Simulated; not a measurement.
How long does r²SCAN take for C2H8B2Ca?

C2H8B2Ca has 13 atoms, and is taken here as neutral and with spin multiplicity 1. A run at the r²SCAN-D4/def2-SVP level (120 basis functions) needed 2.5 s, on 2 threads of an Arm Neoverse V2. Every run below took under ten seconds.

Neighbour distances include: Ca–C 2.32 Å, Ca–B 2.41 to 2.46 Å, B–C 1.50 to 1.60 Å, Ca–H 1.75 to 2.57 Å. Single points, computed with an electronic-structure code. Each one ran with 2 threads of an Arm Neoverse V2.

Method     Basis                     Energy (hartree)  Wall time  Notes
r²SCAN-D4  def2-SVP (120 functions)  −807.95166        2.5 s      no search from other starts
HF         STO-3G (41 functions)     −798.07139        0.18 s

No cost ratio is given, since the runs differ in settings.

The r²SCAN-D4/def2-SVP run was launched with:
    dft run input.yaml --threads 2 --pin off --max-ram 4350MiB --events-out events.jsonl --progress --plain --runs-dir runs

Each time is the wall time of a single run on a host shared with other jobs, which makes it rough. The program was a development build of December 2026, and later builds may differ in speed. Unless noted, its times include a search for a lower state from other starts. Results belong to these settings; their convergence is not shown here.
